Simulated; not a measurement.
# How long does r²SCAN take for LiTi?

The system is a crystal of composition LiTi. A run at the r²SCAN level (4 atoms, 16×16×6 k mesh) needed 2.0 min, on 1 thread of an Arm Neoverse V2.

Cell: 4 atoms, space group P4/nmm, edges of 2.848, 2.848 and 9.086 Å, angles of 90°, 18.43 Å³ per atom. Single points with forces, stress, bands on a path, DOS, Bader charges, populations and fields on a grid, computed with an electronic-structure code. Settings: a 16×16×6 k mesh; no spin polarisation. Each run used 1 thread of an Arm Neoverse V2.

| Method | Basis | Gap (eV) | Pressure (GPa) | Largest force (eV/Å) | Wall time |
| --- | --- | --- | --- | --- | --- |
| PBE | PAW, 420 eV | none | 0.0 | 0.001 | 74 s |
| r²SCAN | PAW, 500 eV | none | −0.1 | 0.104 | 2.0 min |

No cost ratio is given, since the runs differ in settings.

The r²SCAN run was launched with `dft run input.yaml --threads 1 --pin off --max-ram 2560MiB --backend cpu --events-out ev --progress --plain --runs-dir out`.

Times are wall-clock times, each measured once on a shared host, where other jobs can slow it. The program was a development build of December 2026, and later builds may differ in speed. The results hold for the settings shown, and need not be converged.
